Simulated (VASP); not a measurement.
# Timings for TiTl2O18I6: PBE and r²SCAN

The system is a periodic cell of composition TiTl2O18I6. A run at the r²SCAN level (27 atoms, 3×3×3 k mesh) took 32 min in VASP, with 1 MPI rank on an AMD EPYC (Zen 5).

Cell: 27 atoms, space group R-3, edges of 7.608 Å, angles of 97.2°, 15.88 Å³ per atom. Single points with forces and stress, computed with VASP 6.6.1. Settings: plane waves to 520 eV with PAW (I, O, Ti_sv, Tl_d); a 3×3×3 k mesh; no spin polarisation.
- PBE: 16 min with 1 MPI rank on an Intel Xeon Platinum 8488C (Sapphire Rapids); gap 2.59 eV, pressure 2.0 GPa, largest force 0.102 eV/Å
- r²SCAN (also field gradients): 32 min with 1 MPI rank on an AMD EPYC (Zen 5); gap 2.86 eV, pressure −2.7 GPa, largest force 0.915 eV/Å

No ratio is drawn from the two times, since the runs differ in hardware and settings. From PBE to r²SCAN the gap goes from 2.59 to 2.86 eV. The time of r²SCAN includes a first step with PBE, which took 7.3 min.

Each step of the r²SCAN run was launched with `mpirun -np 1 vasp_std > vasp.out`.

Times are wall-clock times, each measured once on a host shared with other jobs, which makes it rough. Gaps are read on the k mesh, which can miss the band edges. The results hold for the settings shown, and need not be converged.
